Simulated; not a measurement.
Timings for C3H6BrF3Si: r²SCAN, CCSD(T) and more

C3H6BrF3Si (SMILES C[Si](C)(Br)C(F)(F)F) has 14 atoms, and is taken here as neutral and with spin multiplicity 1. A run at the CCSD(T)/def2-SVP level (164 basis functions) finished in 3.0 min, on 2 threads of an Arm Neoverse V2. Every run below took under five minutes.

Neighbour distances: Si–Br 2.25 Å, Si–C 1.87 to 1.94 Å, C–F 1.35 to 1.36 Å, C–H 1.10 Å. Single points, run with an electronic-structure code. Hardware for each run: 2 threads of an Arm Neoverse V2.

Method   Basis                       Energy (hartree)  Correlation energy (hartree)  Wall time  Notes
MP2      def2-TZVPP (360 functions)  −3278.68902       −1.64833                      28 s       20 frozen orbitals
CCSD(T)  def2-SVP (164 functions)    −3277.48670       −1.37419                      3.0 min    20 frozen orbitals

No ratio is drawn from the two times, since the runs differ in settings.

Another geometry was used too. Neighbour distances: Si–Br 2.22 Å, Si–C 1.89 to 1.95 Å, C–F 1.35 Å, C–H 1.09 Å. Single point, computed with an electronic-structure code. Settings: def2-SVP (164 functions); no search from other starts. r²SCAN-D4 took 5.4 s on 2 threads of an Arm Neoverse V2. Result: energy −3280.24746 hartree, HOMO–LUMO gap 7.14 eV.

The CCSD(T)/def2-SVP run was launched with:
    dft run input.yaml --threads 2 --pin off --max-ram 5220MiB --events-out events.jsonl --progress --plain --runs-dir runs

Times are wall-clock times, each measured once on a shared host, where other jobs can slow it. The times of the program are those of a development build of December 2026. Unless noted, its times include a search for a lower state from other starts. Results belong to these settings; their convergence is not shown here.
